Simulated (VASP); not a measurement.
# What PBE and r²SCAN cost for DyAg

The system is a crystal of composition DyAg. A run at the r²SCAN level (2 atoms, 9×9×9 k mesh) needed 7.6 min in VASP, with 1 MPI rank on an Intel Xeon Platinum 8375C (Ice Lake). Every run below took under ten minutes.

Cell: 2 atoms, space group Pm-3m, edges of 3.623 Å, angles of 90°, 23.78 Å³ per atom. Single points with populations, run with VASP 6.6.1. Settings: spin-polarised.

| Method | Basis | k mesh | Gap (eV) | Pressure (GPa) | Net moment (μB) | Wall time | Hardware |
| --- | --- | --- | --- | --- | --- | --- | --- |
| LDA | PAW (Ag, Dy), 600 eV | 9×9×9 | none | −4.1 | 4.67 | 1.7 min | 1 MPI rank, Intel Xeon |
| PBE | PAW (Ag, Dy), 600 eV | 7×7×7 | none | 3.3 | 4.71 | 3.4 min | 1 MPI rank, AMD EPYC 7R13 (Zen 3) |
| r²SCAN | PAW (Ag, Dy), 520 eV | 9×9×9 | none | 1.1 | 4.89 | 7.6 min | 1 MPI rank, Intel Xeon Platinum 8375C (Ice Lake) |

No ratio to PBE is drawn for r²SCAN, since the runs differ in hardware and settings. The time of r²SCAN includes a first step with PBE, which took 2.4 min. A busy host probably lengthened the run of PBE.

Each step of the r²SCAN run was launched with `mpirun -np 1 vasp_std > vasp.out`.

Each time is the wall time of a single run on a host shared with other jobs, which makes it rough. Some runs may not have reached the lowest state. The results hold for the settings shown, and need not be converged.
